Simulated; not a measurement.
How long does CCSD(T) take for CH4BFOS?

CH4BFOS has 9 atoms, and is taken here as neutral and with spin multiplicity 1. A run at the CCSD(T)/def2-TZVPP level (222 basis functions) finished in 1.7 min, on 4 threads of an Arm Neoverse V1. Every run below took under five minutes.

Neighbour distances include: B–S 1.73 Å, B–F 1.32 Å, C–O 1.44 Å, B–O 1.49 Å. The geometry comes from a search for a transition state. Single points, run with an electronic-structure code. Each run used 4 threads of an Arm Neoverse V1.

Method     Basis                       Energy (hartree)  Correlation energy (hartree)  HOMO–LUMO gap (eV)  Wall time  Notes
LDA        def2-TZVPP (222 functions)  −635.61564        –                             –                   1.1 s
PBE-D4     def2-TZVPP (222 functions)  −638.36958        –                             –                   1.8 s
B97M-V     def2-TZVPP (222 functions)  −638.65112        –                             –                   7.5 s
r²SCAN-D4  def2-TZVPP (222 functions)  −638.65863        –                             –                   3.7 s
HF         STO-3G (33 functions)       −629.18195        –                             –                   0.10 s
B3LYP-D4   def2-TZVPP (222 functions)  −638.83330        –                             –                   2.1 s
PBE0-D4    def2-TZVPP (222 functions)  −638.40743        –                             7.31                2.5 s
ωB97M-V    def2-TZVPP (222 functions)  −638.69792        –                             –                   7.0 s
B2PLYP     def2-TZVPP (222 functions)  −638.50972        –                             –                   4.3 s      9 frozen orbitals
MP2        def2-QZVPP (418 functions)  −637.92597        −1.02680                      –                   16 s       9 frozen orbitals
RPA@PBE    def2-TZVPP (222 functions)  −638.31607        −1.50042                      –                   4.2 s      9 frozen orbitals
CCSD(T)    def2-TZVPP (222 functions)  −637.89396        −1.01675                      –                   1.7 min    9 frozen orbitals

At the same numerical settings on the same kind of machine, B2PLYP/def2-TZVPP took about 2.5 times as long as PBE-D4/def2-TZVPP, RPA@PBE/def2-TZVPP about 2.4 times and CCSD(T)/def2-TZVPP about 59 times. No ratio to PBE-D4/def2-TZVPP is drawn for MP2/def2-QZVPP, since the runs differ in settings.

The CCSD(T)/def2-TZVPP run was launched with:
    dft run in.yaml --threads 4 --pin off --events-out ev --progress --plain --max-ram 9574MiB

Each time is the wall time of a single run on a host shared with other jobs, which makes it rough. The program was a development build of December 2026, and later builds may differ in speed. Unless noted, its times include a search for a lower state from other starts. Results belong to these settings; their convergence is not shown here.
